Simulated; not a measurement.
# Timings for Si5S9: PBE, PBE0 and more

Si5S9 has 14 atoms, and is taken here with a charge of +1 and with spin multiplicity 2. A run at the PBE0-D4/def2-SVP level (252 basis functions) finished in 60 s, on 4 threads of an Arm Neoverse V2.

Neighbour distances: S–S 2.14 Å, Si–S 1.96 to 2.56 Å. Single points, run with an electronic-structure code. Settings: no search from other starts. Each run used 4 threads of an Arm Neoverse V2.
- PBE-D4 (def2-SVP, 252 functions; unrestricted; started from an earlier run): 20 s; energy −5027.55269 hartree
- BHLYP (def2-mTZVP, 308 functions; restricted open-shell): 57 s; energy −5031.27516 hartree
- PBE0-D4 (def2-SVP, 252 functions; unrestricted): 60 s; energy −5027.93033 hartree

No ratio to PBE-D4/def2-SVP is drawn for BHLYP/def2-mTZVP or PBE0-D4/def2-SVP, since the runs differ in settings.

The PBE0-D4/def2-SVP run was launched with `dft run in.yaml --threads 4 --pin off --events-out ev --progress --plain --max-ram 6963MiB`.

Each time is the wall time of a single run on a host shared with other jobs, which makes it rough. The times of the program are those of a development build of December 2026. The results hold for the settings shown, and need not be converged.
